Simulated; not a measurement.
# PNH3: results and run times by method

PNH3 has 5 atoms, and is taken here with a charge of +1 and with spin multiplicity 3, which need not be its ground state. A run at the CCSDT(Q)/cc-pVDZ level (47 basis functions) finished in 2.5 min, on 1 thread of an Arm Neoverse N1. Every run below took under five minutes.

Neighbour distances: P–N 1.69 Å, P–H 1.42 Å, N–H 1.01 Å. Single points, computed with an electronic-structure code. Settings: unrestricted. Each one ran with 1 thread of an Arm Neoverse N1.

| Method | Basis | Energy (hartree) | Correlation energy (hartree) | Wall time | Notes |
| --- | --- | --- | --- | --- | --- |
| PBE | cc-pVDZ (47 functions) | −397.27103 | – | 2.5 s |  |
| revPBE | cc-pVDZ (47 functions) | −397.42151 | – | 2.4 s |  |
| r²SCAN | cc-pVDZ (47 functions) | −397.44137 | – | 6.5 s | also forces |
| HF | cc-pVDZ (47 functions) | −396.57721 | – | 1.7 s |  |
| B3LYP | cc-pVDZ (47 functions) | −397.51478 | – | 3.0 s |  |
| PBE0 | cc-pVDZ (47 functions) | −397.30297 | – | 3.6 s | also forces |
| ωB97X-V | cc-pVDZ (47 functions) | −397.41624 | – | 16 s |  |
| B2PLYP | cc-pVDZ (47 functions) | −397.30624 | – | 7.0 s | 6 frozen orbitals |
| MP2 | STO-3G (17 functions) | −392.17941 | −0.05927 | 0.18 s | no frozen orbitals |
| RPA@PBE | cc-pVDZ (47 functions) | −396.99765 | −0.45150 | 3.6 s | 6 frozen orbitals |
| CCSD(T) | cc-pVDZ (47 functions) | −396.85880 | −0.28948 | 15 s | 6 frozen orbitals; also forces |
| CCSDT(Q) | cc-pVDZ (47 functions) | −396.86058 | −0.29126 | 2.5 min | 6 frozen orbitals |

No ratio to PBE/cc-pVDZ is drawn for the higher levels, because of different settings or searches for a lower state. Some correlated runs don't start from the lowest Hartree–Fock determinant. CCSDT(Q)/cc-pVDZ lies 1.78 millihartree below CCSD(T)/cc-pVDZ. The T1 diagnostic reaches 0.052, so coupled cluster is less dependable here than usual.

The CCSDT(Q)/cc-pVDZ run was launched with `dft run in.yaml --threads 1 --pin off --events-out ev --progress --plain --max-ram 2393MiB`.

Times are wall-clock times, each measured once on a host shared with other jobs, which makes it rough. The times of the program are those of a development build of December 2026. Unless noted, its times include a search for a lower state from other starts. The results hold for the settings shown, and need not be converged.
